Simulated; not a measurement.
# The cost of calculations on AuB7

AuB7 has 8 atoms, and is taken here with a charge of +1 and with spin multiplicity 2. A run at the MP2/def2-TZVP level (257 basis functions) needed 27 s, on 4 threads of an Arm Neoverse V2, building on an earlier run. Every run below took under a minute.

Neighbour distances: Au–B 2.05 to 2.08 Å, B–B 1.52 to 1.78 Å. Single points, computed with an electronic-structure code. Settings: def2-TZVP (257 functions); unrestricted; no search from other starts; core potential; started from an earlier run. Hardware for each run: 4 threads of an Arm Neoverse V2.

| Method | Energy (hartree) | Correlation energy (hartree) | Wall time | Notes |
| --- | --- | --- | --- | --- |
| LDA | −307.12463 | – | 3.0 s |  |
| PBE-D4 | −309.01350 | – | 6.5 s | also forces |
| r²SCAN-D4 | −309.18062 | – | 32 s |  |
| HF | −307.08794 | – | 36 s |  |
| PBE0-D4 | −308.97706 | – | 14 s |  |
| r²SCAN0-D4 | −309.09342 | – | 41 s |  |
| MP2 | −308.10535 | −1.01741 | 27 s | 7 frozen orbitals |

No ratio to PBE-D4 is drawn for the higher levels, since the runs differ in settings. ⟨S²⟩ of the unrestricted determinant reaches 2.19, against 0.75 for a pure spin state.

The MP2 run was launched with `dft run in.yaml --threads 4 --pin off --events-out ev --progress --plain --max-ram 4787MiB`.

Each time is the wall time of a single run on a host shared with other jobs, which makes it rough. The times of the program are those of a development build of December 2026. Results belong to these settings; their convergence is not shown here.
